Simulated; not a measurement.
# The cost of calculations on CHBSn

CHBSn (SMILES B=[C]=[Sn]) has 4 atoms, and is taken here as neutral and with spin multiplicity 3, which need not be its ground state. A run at the CCSD(T)/def2-TZVPP level (126 basis functions) finished in 1.7 min, on 1 thread of an Intel Xeon Platinum 8259CL (Cascade Lake). Every run below took under five minutes.

Neighbour distances: Sn–C 2.13 Å, B–C 1.39 Å, B–H 1.19 Å. Single point, computed with an electronic-structure code. Settings: def2-TZVPP (126 functions); unrestricted; core potential. CCSD(T) (6 frozen orbitals) took 1.7 min on 1 thread of an Intel Xeon Platinum 8259CL (Cascade Lake). Result: energy −276.92217 hartree, correlation energy −0.53012 hartree.

Another geometry was used too. Neighbour distances: Sn–C 1.96 Å, B–C 1.37 Å, B–H 1.19 Å. Single point, run with an electronic-structure code. Settings: def2-TZVPD (139 functions); unrestricted; core potential. PBE0 took 23 s on 1 thread of an Intel Xeon Platinum 8259CL (Cascade Lake). Result: energy −277.63847 hartree.

The CCSD(T)/def2-TZVPP run was launched with `dft run input.yaml --threads 1 --pin off --max-ram 2610MiB --events-out events.jsonl --progress --plain --runs-dir runs`.

Times are wall-clock times, each measured once on a host shared with other jobs, which makes it rough. The program was a development build of December 2026, and later builds may differ in speed. Unless noted, its times include a search for a lower state from other starts. Results belong to these settings; their convergence is not shown here.
